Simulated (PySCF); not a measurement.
# The cost of calculations on C7H9F

C7H9F (SMILES C=C1CCC1=CCF) has 17 atoms, and is taken here as neutral and with spin multiplicity 1. An NMR calculation at the HSE06/pcSseg-1 level (181 basis functions) finished in 43 s in PySCF, on 1 thread of an Arm Neoverse V1. Every run below took under a minute.

Neighbour distances: C–F 1.38 Å, C–C 1.32 to 1.54 Å, C–H 1.08 to 1.10 Å. NMR calculations, run with PySCF 2.14.0 (with in-house routines). Settings: pcSseg-1 (181 functions); density fitting. Each one ran with 1 thread of an Arm Neoverse V1.
- HCTH407 (also field gradients and a triplet excitation): 41 s; mean C shielding 89.3 ppm, mean H shielding 27.40 ppm, HOMO–LUMO gap 3.57 eV
- HSE06 (continuum solvent, tetrahydrofuran): 43 s; mean C shielding 88.8 ppm, mean H shielding 27.32 ppm, HOMO–LUMO gap 4.68 eV
- PBE0: 29 s; mean C shielding 90.0 ppm, mean H shielding 27.44 ppm, HOMO–LUMO gap 5.43 eV

No ratio to HCTH407 is drawn for HSE06 or PBE0, since the runs differ in settings.

Times are wall-clock times, each measured once on a shared host, where other jobs can slow it. Results belong to these settings; their convergence is not shown here.
